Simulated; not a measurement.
# Timings for MgSiPH4F: HF and r²SCAN

MgSiPH4F has 8 atoms, and is taken here as neutral and with spin multiplicity 1. A run at the r²SCAN-D4/def2-SVP level (88 basis functions) took 1.9 s, on 2 threads of an Arm Neoverse V1. Every run below took under ten seconds.

Neighbour distances include: Si–P 2.26 Å, Mg–P 2.93 Å, Mg–Si 2.61 Å, Mg–F 1.75 Å. Single points, run with an electronic-structure code. Hardware for each run: 2 threads of an Arm Neoverse V1.

| Method | Basis | Energy (hartree) | Wall time | Notes |
| --- | --- | --- | --- | --- |
| r²SCAN-D4 | def2-SVP (88 functions) | −932.68360 | 1.9 s | no search from other starts |
| HF | STO-3G (36 functions) | −919.92804 | 0.14 s |  |

No ratio is drawn from the two times, since the runs differ in settings.

The r²SCAN-D4/def2-SVP run was launched with `dft run input.yaml --threads 2 --pin off --max-ram 4350MiB --events-out events.jsonl --progress --plain --runs-dir runs`.

Times are wall-clock times, each measured once on a shared host, where other jobs can slow it. The program was a development build of December 2026, and later builds may differ in speed. Unless noted, its times include a search for a lower state from other starts. Results belong to these settings; their convergence is not shown here.
